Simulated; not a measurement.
# MgIn26P26 at 3 levels of theory: results, times and hardware

The system is a supercell of composition MgIn26P26 with a charge of +2 per cell. A run at the HSE06 level (53 atoms, 1×1×1 shifted k mesh) took 28 s, on one NVIDIA H100 GPU and 2 threads of an AMD EPYC 7R13 (Zen 3), building on an earlier run. Every run below took under a minute.

Cell: 53 atoms, edges of 12.533 Å, angles of 60°, 26.27 Å³ per atom. Single points with forces, computed with an electronic-structure code. Settings: no spin polarisation. Each one ran with one NVIDIA H100 GPU and 2 threads of an AMD EPYC 7R13 (Zen 3).

| Method | Basis | k mesh | Gap (eV) | Largest force (eV/Å) | Wall time | Notes |
| --- | --- | --- | --- | --- | --- | --- |
| PBE | PAW (an earlier set), 420 eV | 2×2×2 shifted | 0.87 | 0.032 | 16 s | started from an earlier run; also populations and analysis of states |
| r²SCAN | PAW (an earlier set), 500 eV | 2×2×2 shifted | 1.01 | 0.072 | 9.1 s |  |
| HSE06 | PAW (an earlier set), 420 eV | 1×1×1 shifted | – | 0.151 | 28 s | started from an earlier run; also populations and analysis of states |

No ratio to PBE is drawn for r²SCAN or HSE06, since the runs differ in settings. At one k point in this cell, the results of HSE06 may be off.

Times are wall-clock times, each measured once on a host shared with other jobs, which makes it rough. Other jobs may have used the GPU too. The times of the program are those of a development build of December 2026. Gaps lie between the cell's highest filled and lowest empty level on the k mesh. Results belong to these settings; their convergence is not shown here.
